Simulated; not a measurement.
# C4H6BrClO at 3 levels of theory: results, times and hardware

C4H6BrClO (SMILES ClC1(Br)CCOC1) has 13 atoms, and is taken here as neutral and with spin multiplicity 1. A run at the CCSD(T)/def2-SVP level (150 basis functions) needed 34 s, on 4 threads of an Arm Neoverse V2. Every run below took under a minute.

Neighbour distances include: C–Br 1.96 Å, C–Cl 1.81 Å, C–O 1.41 to 1.43 Å, C–C 1.53 to 1.54 Å. Single points, computed with an electronic-structure code. Each run used 4 threads of an Arm Neoverse V2.
- MP2 (def2-TZVPP, 329 functions; 19 frozen orbitals): 7.8 s; energy −3263.19485 hartree, correlation energy −1.37469 hartree
- CCSD(T) (def2-SVP, 150 functions; 19 frozen orbitals): 34 s; energy −3262.27188 hartree, correlation energy −1.18842 hartree

No cost ratio is given, since the runs differ in settings.

Another geometry was used too. Neighbour distances include: C–Br 1.97 Å, C–Cl 1.78 Å, C–O 1.41 Å, C–C 1.53 to 1.55 Å. Single point, run with an electronic-structure code. Settings: def2-SVP (150 functions); no search from other starts. r²SCAN-D4 took 4.8 s on 2 threads of an Arm Neoverse V2. Result: energy −3264.80442 hartree, HOMO–LUMO gap 4.90 eV.

The CCSD(T)/def2-SVP run was launched with `dft run input.yaml --threads 4 --pin off --max-ram 7830MiB --events-out events.jsonl --progress --plain --runs-dir runs`.

Each time is the wall time of a single run on a shared host, where other jobs can slow it. The program was a development build of December 2026, and later builds may differ in speed. Unless noted, its times include a search for a lower state from other starts. The results hold for the settings shown, and need not be converged.
